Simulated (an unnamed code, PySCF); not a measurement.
# What OPBE and B3LYP cost for C6H10S

C6H10S (SMILES SC1C2CCC1C2) has 17 atoms, and is taken here as neutral and with spin multiplicity 1. An NMR calculation at the B3LYP/pcSseg-1 level (176 basis functions) needed 25 s in PySCF, on 1 thread of an Arm Neoverse V2.

Neighbour distances: C–S 1.82 Å, C–C 1.53 to 1.55 Å, S–H 1.33 Å, C–H 1.09 Å. NMR calculations, computed with PySCF 2.14.0 (with in-house routines). Settings: pcSseg-1 (176 functions); density fitting.
- OPBE: 52 s on 1 thread of an Arm Neoverse N1; mean C shielding 146.9 ppm, mean H shielding 29.69 ppm, HOMO–LUMO gap 5.36 eV
- B3LYP: 25 s on 1 thread of an Arm Neoverse V2; mean C shielding 139.8 ppm, mean H shielding 29.92 ppm, HOMO–LUMO gap 6.88 eV
- PBE0 (also field gradients): 26 s on 1 thread of an Arm Neoverse V2; mean C shielding 146.3 ppm, mean H shielding 29.80 ppm, HOMO–LUMO gap 7.39 eV

No ratio to OPBE is drawn for B3LYP or PBE0, since the runs differ in hardware or settings.

Neighbour distances: C–S 1.82 Å, C–C 1.53 to 1.55 Å, S–H 1.33 Å, C–H 1.09 Å. Single point, run with the unnamed code. Settings: def2-SVP (152 functions); no search from other starts. r²SCAN-D4 result: energy −632.34509 hartree.

The r²SCAN-D4/def2-SVP run was launched with `dft run input.yaml --threads 4 --pin off --max-ram 7830MiB --events-out events.jsonl --progress --plain --runs-dir runs`.

Each time is the wall time of a single run on a host shared with other jobs, which makes it rough. The unnamed code was a development build of December 2026. The results hold for the settings shown, and need not be converged.
